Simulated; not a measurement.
# The cost of calculations on C6H3ClN2

C6H3ClN2 (SMILES N#Cc1cncc(Cl)c1) has 12 atoms, and is taken here as neutral and with spin multiplicity 1. A run at the CCSD(T)/def2-SVP level (145 basis functions) took 34 s, on 4 threads of an Arm Neoverse V1.

Neighbour distances: C–Cl 1.72 Å, C–N 1.16 to 1.33 Å, C–C 1.39 to 1.43 Å, C–H 1.09 to 1.10 Å. Single points, computed with an electronic-structure code. Hardware for each run: 4 threads of an Arm Neoverse V1.

| Method | Basis | Energy (hartree) | Correlation energy (hartree) | Wall time | Notes |
| --- | --- | --- | --- | --- | --- |
| MP2 | def2-TZVPP (332 functions) | −798.95655 | −1.48769 | 13 s | 13 frozen orbitals |
| CCSD(T) | def2-SVP (145 functions) | −798.22598 | −1.29646 | 34 s | 13 frozen orbitals |

No cost ratio is given, since the runs differ in settings.

Another geometry was used too. Neighbour distances: C–Cl 1.72 Å, C–N 1.15 to 1.32 Å, C–C 1.39 to 1.41 Å, C–H 1.08 Å. Single point, run with an electronic-structure code. Settings: def2-SVP (145 functions); no search from other starts. r²SCAN-D4 took 2.0 s on 4 threads of an Arm Neoverse V1. Result: energy −799.50441 hartree.

The CCSD(T)/def2-SVP run was launched with `dft run input.yaml --threads 4 --pin off --max-ram 7830MiB --events-out events.jsonl --progress --plain --runs-dir runs`.

Each time is the wall time of a single run on a shared host, where other jobs can slow it. The times of the program are those of a development build of December 2026. Unless noted, its times include a search for a lower state from other starts. Results belong to these settings; their convergence is not shown here.
